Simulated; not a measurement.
# AlPN2H6: results and run times by method

AlPN2H6 (SMILES [NH2][AlH][NH]P) has 10 atoms, and is taken here as neutral and with spin multiplicity 1. A geometry optimisation at the B3LYP-D4/6-31G level (56 basis functions) took 44 s, on 1 thread of an Arm Neoverse V2. Every run below took under a minute.

Neighbour distances at the start include: P–N 1.83 Å, Al–N 1.87 to 1.89 Å, P–H 1.39 to 1.48 Å, Al–H 1.57 Å. Geometry optimisations, computed with an electronic-structure code.
- r²SCAN (def2-SVP, 94 functions): 44 s on 2 threads of an Intel Xeon at 2.8 GHz (Skylake/Cascade Lake); energy −696.56975 hartree, dipole 2.78 D
- B3LYP-D4 (6-31G, 56 functions): 44 s on 1 thread of an Arm Neoverse V2; energy −696.88030 hartree, dipole 2.45 D

No ratio is drawn from the two times, since the runs differ in hardware and settings.

The B3LYP-D4/6-31G run was launched with `dft run input.yaml --threads 1 --pin off --max-ram 2048MiB --backend cpu --events-out ev --progress --plain --runs-dir out`.

Each time is the wall time of a single run on a host shared with other jobs, which makes it rough. The times of the program are those of a development build of December 2026. Unless noted, its times include a search for a lower state from other starts. Results belong to these settings; their convergence is not shown here.
